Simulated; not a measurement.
# The cost of calculations on Cu36C

The system is a supercell of composition Cu36C. A run at the r²SCAN level (37 atoms, 3×3×2 k mesh) took 20 s, on one NVIDIA H100 GPU and 2 threads of an AMD EPYC 7R13 (Zen 3).

Cell: 37 atoms, edges of 7.701, 7.701 and 10.268 Å, angles of 60°, 11.64 Å³ per atom. Single points with forces, computed with an electronic-structure code. Settings: a 3×3×2 k mesh; no spin polarisation. Each one ran with one NVIDIA H100 GPU and 2 threads of an AMD EPYC 7R13 (Zen 3).
- LDA (plane waves to 420 eV with PAW (an earlier set)): 15 s; no gap, largest force 0.105 eV/Å
- PBEsol (plane waves to 420 eV with PAW (an earlier set)): 6.0 s; no gap, largest force 0.068 eV/Å
- r²SCAN (plane waves to 500 eV with PAW (an earlier set)): 20 s; no gap, largest force 0.036 eV/Å

No ratio to LDA is drawn for r²SCAN, since the runs differ in settings.

Each time is the wall time of a single run on a shared host, where other jobs can slow it. Other jobs may have used the GPU too. The times of the program are those of a development build of December 2026. Results belong to these settings; their convergence is not shown here.
